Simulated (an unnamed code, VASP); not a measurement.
# How long does PBE0 take for Zr2Cu?

The system is a crystal of composition Zr2Cu. A run at the PBE0 level (3 atoms, 4×4×4 k mesh) took 35 min in VASP, with 1 MPI rank on an Intel Xeon Platinum 8375C (Ice Lake).

Starting cell: 3 atoms, space group I4/mmm, edges of 6.036 Å, angles of 149°, 149° and 44.4°, 19.34 Å³ per atom. Relaxations of cell and atoms, computed with the unnamed code. Settings: a 20×20×20 k mesh; no spin polarisation.

| Method | Basis | Relaxed volume (Å³/atom) | Gap (eV) |
| --- | --- | --- | --- |
| PBE | PAW, 420 eV | 19.49 | none |
| r²SCAN | PAW, 500 eV | 19.32 | none |

Another cell: 3 atoms, space group I4/mmm, edges of 3.092, 3.092 and 6.120 Å, angles of 75.4°, 75.4° and 90°, 18.22 Å³ per atom. Single point with forces and stress, computed with VASP 6.6.1. Settings: plane waves to 520 eV with PAW (Cu, Zr_sv); a 4×4×4 k mesh; no spin polarisation. PBE0 took 35 min with 1 MPI rank on an Intel Xeon Platinum 8375C (Ice Lake). Result: no gap, pressure 13.2 GPa, largest force 3.611 eV/Å.

The forces show that the atoms are well away from equilibrium. The time of PBE0 includes a first step with PBE, which took 19 s.

Each step of the PBE0 run was launched with `mpirun -np 1 vasp_std > vasp.out`.

Times are wall-clock times, each measured once on a shared host, where other jobs can slow it. The unnamed code was a development build of December 2026. The 4×4×4 mesh is coarse, and a denser one would cost more. Results belong to these settings; their convergence is not shown here.
